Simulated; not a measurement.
# Timings for C4H4CuO10: PBE, RPA@PBE and more

C4H4CuO10 has 19 atoms, and is taken here with a charge of −2 and with spin multiplicity 2. A run at the RPA@PBE/def2-TZVP level (503 basis functions) needed 13 s, on one NVIDIA H100 GPU and 2 threads of an AMD EPYC 7R13 (Zen 3), building on an earlier run.

Neighbour distances: Cu–O 1.97 Å, C–O 1.22 to 1.30 Å, C–C 1.57 Å, O–H 0.97 Å. No bond of normal length joins C4CuO8, H2O and H2O, which come within 2.05 Å. Single points, computed with an electronic-structure code. Settings: unrestricted; no search from other starts. Hardware for each run: one NVIDIA H100 GPU and 2 threads of an AMD EPYC 7R13 (Zen 3).
- PBE-D4 (def2-TZVP, 503 functions; density fitting; started from an earlier run; also forces): 11 s; energy −2547.06800 hartree
- r²SCAN-D4 (def2-TZVP, 503 functions; density fitting; started from an earlier run): 12 s; energy −2547.79508 hartree
- HF (STO-3G, 92 functions): 8.5 s; energy −2510.54153 hartree
- PBE0-D4 (def2-TZVP, 503 functions; density fitting; started from an earlier run): 11 s; energy −2547.01905 hartree
- MP2 (def2-TZVP, 503 functions; 23 frozen orbitals; started from an earlier run): 9.5 s; energy −2545.29060 hartree, correlation energy −3.33203 hartree
- RPA@PBE (def2-TZVP, 503 functions; 23 frozen orbitals; started from an earlier run): 13 s; energy −2546.65861 hartree, correlation energy −5.02210 hartree

No ratio to PBE-D4/def2-TZVP is drawn for the higher levels, since the runs differ in settings. The highest filled level lies above zero in at least one run, where the extra charge is then held only by the finite basis. ⟨S²⟩ of the unrestricted determinant reaches 2.30, against 0.75 for a pure spin state.

The RPA@PBE/def2-TZVP run was launched with `dft run in.yaml --threads 2 --pin off --events-out ev --progress --plain --max-ram 32768MiB --backend cuda --devices 0, --max-vram 18GiB`.

Each time is the wall time of a single run on a shared host, where other jobs can slow it. Other jobs may have used the GPU too. The times of the program are those of a development build of December 2026. The results hold for the settings shown, and need not be converged.
